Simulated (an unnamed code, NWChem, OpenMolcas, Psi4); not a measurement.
# The cost of calculations on CH2NOSn

CH2NOSn (SMILES O=C=[N][SnH2]) has 6 atoms, and is taken here as neutral and with spin multiplicity 2. A run at the CCSD(T)/def2-SVP level (78 basis functions) needed 81 s in the unnamed code, on 1 thread of an Arm Neoverse V1.

Neighbour distances: Sn–N 2.03 Å, C–O 1.17 Å, C–N 1.20 Å, Sn–H 1.72 Å. Single points, run with the unnamed code. Settings: def2-SVP (78 functions); unrestricted; core potential. Hardware for each run: 1 thread of an Arm Neoverse V1.

| Method | Energy (hartree) | Correlation energy (hartree) | Wall time | Notes |
| --- | --- | --- | --- | --- |
| BLYP | −383.34152 | – | 9.0 s |  |
| PBE | −383.24048 | – | 9.3 s |  |
| r²SCAN | −383.41973 | – | 21 s |  |
| HF | −381.54777 | – | 4.5 s |  |
| B3LYP | −383.49847 | – | 12 s |  |
| HSE06 | −383.23476 | – | 13 s |  |
| PBE0 | −383.24396 | – | 11 s |  |
| B2PLYP | −382.99565 | – | 14 s | 7 frozen orbitals |
| MP2 | −382.10160 | −0.55384 | 4.2 s | 7 frozen orbitals |
| RPA@PBE | −382.36202 | −0.87049 | 17 s | 7 frozen orbitals |
| CCSD(T) | −382.14050 | −0.59274 | 81 s | 7 frozen orbitals |

No ratio to PBE is drawn for the higher levels, because of different settings or searches for a lower state. MP2 gives 93 % of the correlation energy of CCSD(T).

The geometry is the same as above. Single points, computed with Psi4 1.11. Settings: def2-SVP (78 functions); unrestricted; core potential.

| Method | Energy (hartree) | Correlation energy (hartree) | Dipole (D) | Notes |
| --- | --- | --- | --- | --- |
| PBE | −383.24048 | – | 2.88 | also forces |
| r²SCAN | −383.41987 | – | 3.19 | also forces |
| HF | −381.54777 | – | 3.97 |  |
| HSE06 | −383.25783 | – | 3.29 | also forces |
| DSD-PBEP86 | −382.63950 | – | – | 7 frozen orbitals; density fitting for correlation |
| MP2 | −382.10160 | −0.55384 | – | 7 frozen orbitals |
| MP3 | −382.10305 | −0.55528 | – | 7 frozen orbitals |
| CCSD | −382.11801 | −0.57024 | – | 7 frozen orbitals |

MP2 gives 97 % of the correlation energy of CCSD.

The geometry is the same as above. Single points, computed with OpenMolcas 26.06. Settings: def2-SVP (78 functions); core potential. Hardware for each run: 1 thread of an AMD EPYC 7R43 (Zen 3).

| Method | Energy (hartree) | Dipole (D) | Notes |
| --- | --- | --- | --- |
| PBE | −383.24048 | 2.88 | unrestricted; also forces |
| r²SCAN | −383.41966 | 3.19 | unrestricted |
| HF | −381.54777 | 3.97 | unrestricted; also forces |
| B3LYP | −383.49847 | 3.18 | unrestricted; also forces |
| CCSD(T) | −382.14047 | – | 7 frozen orbitals; restricted open-shell |

On like hardware and at like settings, B3LYP took about as long as PBE. No ratio to PBE is drawn for r²SCAN or CCSD(T), since the runs differ in settings.

The geometry is the same as above. Single points with forces, computed with NWChem 7.3.0. Settings: unrestricted.

| Method | Basis | Energy (hartree) | Correlation energy (hartree) | Dipole (D) | Notes |
| --- | --- | --- | --- | --- | --- |
| BLYP | 3-21G (62 functions) | −6167.12428 | – | 2.50 |  |
| HF | def2-SVP (78 functions) | −381.54777 | – | 3.97 | core potential |
| B3LYP | def2-SVP (78 functions) | −383.49847 | – | 3.18 | core potential |
| MP2 | def2-SVP (78 functions) | −382.10160 | −0.55384 | – | 7 frozen orbitals; core potential |

No ratio to BLYP/3-21G is drawn for B3LYP/def2-SVP or MP2/def2-SVP, since the runs differ in hardware and settings.

The CCSD(T)/def2-SVP (unnamed code) run was launched with `dft run input.yaml --threads 1 --pin off --max-ram 3480MiB --events-out events.jsonl --progress --plain --runs-dir runs`.

Times are wall-clock times, each measured once on a host shared with other jobs, which makes it rough. The unnamed code was a development build of December 2026, and later builds may differ in speed. Unless noted, its times include a search for a lower state from other starts. The results hold for the settings shown, and need not be converged.
